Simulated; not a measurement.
# LiAl15N16H: results and run times by method

The system is a supercell of composition LiAl15N16H. A run at the HSE06 level (33 atoms, 1×1×1 shifted k mesh) took 19 s, on 8 threads of an Intel Xeon 6975P-C (Granite Rapids), building on an earlier run. Every run below took under a minute.

Cell: 33 atoms, edges of 6.260, 6.260 and 10.035 Å, angles of 90°, 90° and 120°, 10.32 Å³ per atom. Single points with forces, run with an electronic-structure code. Settings: a 1×1×1 shifted k mesh; spin-polarised; total moment held. Each one ran with 8 threads of an Intel Xeon 6975P-C (Granite Rapids).

| Method | Basis | Gap (eV) | Largest force (eV/Å) | Net moment (μB) | Wall time | Notes |
| --- | --- | --- | --- | --- | --- | --- |
| PBE | PAW (an earlier set), 550 eV | 0.57 | 0.029 | 1.00 | 2.6 s |  |
| r²SCAN | PAW (an earlier set), 500 eV | 0.70 | 0.415 | 1.00 | 4.3 s |  |
| HSE06 | PAW (an earlier set), 420 eV | 1.27 | 0.371 | 1.00 | 19 s | started from an earlier run; also populations, field gradients and analysis of states |

No ratio to PBE is drawn for r²SCAN or HSE06, since the runs differ in settings. At one k point in this cell, the results of HSE06 may be off.

The HSE06 run was launched with `dft run input.yaml --threads 8 --pin off --max-ram 18841MiB --backend cpu --events-out ev --progress --plain --runs-dir out`.

Times are wall-clock times, each measured once on a shared host, where other jobs can slow it. The times of the program are those of a development build of December 2026. With spin, its times can include a search for a lower state. Gaps lie between the cell's highest filled and lowest empty level on the k mesh. The 1×1×1 mesh is coarse, and a denser one would cost more. Results belong to these settings; their convergence is not shown here.
